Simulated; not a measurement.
# What r²SCAN and HSE06 cost for Mo22ZnS48

The system is a supercell of composition Mo22ZnS48 with a charge of −4 per cell. A run at the HSE06 level (71 atoms, 1×1×1 shifted k mesh) needed 19 s, on one NVIDIA H100 GPU and 4 threads of an AMD EPYC 7R13 (Zen 3). Every run below took under a minute.

Cell: 71 atoms, edges of 10.816, 10.816 and 12.083 Å, angles of 90°, 90° and 120°, 17.24 Å³ per atom. Single points with forces, computed with an electronic-structure code. Settings: a 1×1×1 shifted k mesh; no spin polarisation. Each one ran with one NVIDIA H100 GPU and 4 threads of an AMD EPYC 7R13 (Zen 3).
- r²SCAN (plane waves to 500 eV with PAW (an earlier set)): 2.8 s; gap 0.29 eV, largest force 0.244 eV/Å
- HSE06 (plane waves to 420 eV with PAW (an earlier set)): 19 s; largest force 0.619 eV/Å

No ratio is drawn from the two times, since the runs differ in settings. At one k point in this cell, the results of HSE06 may be off.

Each time is the wall time of a single run on a shared host, where other jobs can slow it. Other jobs may have used the GPU too. The times of the program are those of a development build of December 2026. Gaps lie between the cell's highest filled and lowest empty level on the k mesh. The results hold for the settings shown, and need not be converged.
